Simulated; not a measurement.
# Si7 at 6 levels of theory: results, times and hardware

Si7 has 7 atoms, and is taken here with a charge of +1 and with spin multiplicity 2. A run at the CCSD(T)/def2-SVP level (126 basis functions) took 22 s, on 4 threads of an Arm Neoverse V1, building on an earlier run.

Neighbour distances: Si–Si 2.33 to 2.67 Å. Single points, run with an electronic-structure code. Settings: unrestricted; no search from other starts; started from an earlier run. Hardware for each run: 4 threads of an Arm Neoverse V1.

| Method | Basis | Energy (hartree) | Correlation energy (hartree) | Wall time | Notes |
| --- | --- | --- | --- | --- | --- |
| PBE-D4 | def2-TZVP (259 functions) | −2025.23127 | – | 11 s | also forces |
| r²SCAN-D4 | def2-TZVP (259 functions) | −2026.02658 | – | 28 s |  |
| B3LYP-D4 | def2-TZVP (259 functions) | −2026.31944 | – | 28 s |  |
| PBE0-D4 | def2-TZVP (259 functions) | −2025.38075 | – | 39 s |  |
| PBE-QIDH | def2-TZVP (259 functions) | −2024.73822 | – | 33 s | 35 frozen orbitals |
| CCSD(T) | def2-SVP (126 functions) | −2022.19626 | −0.72596 | 22 s | 35 frozen orbitals |

No ratio to PBE-D4/def2-TZVP is drawn for the higher levels, since the runs differ in settings.

The CCSD(T)/def2-SVP run was launched with `dft run in.yaml --threads 4 --pin off --events-out ev --progress --plain --max-ram 4787MiB`.

Each time is the wall time of a single run on a shared host, where other jobs can slow it. The times of the program are those of a development build of December 2026. Results belong to these settings; their convergence is not shown here.
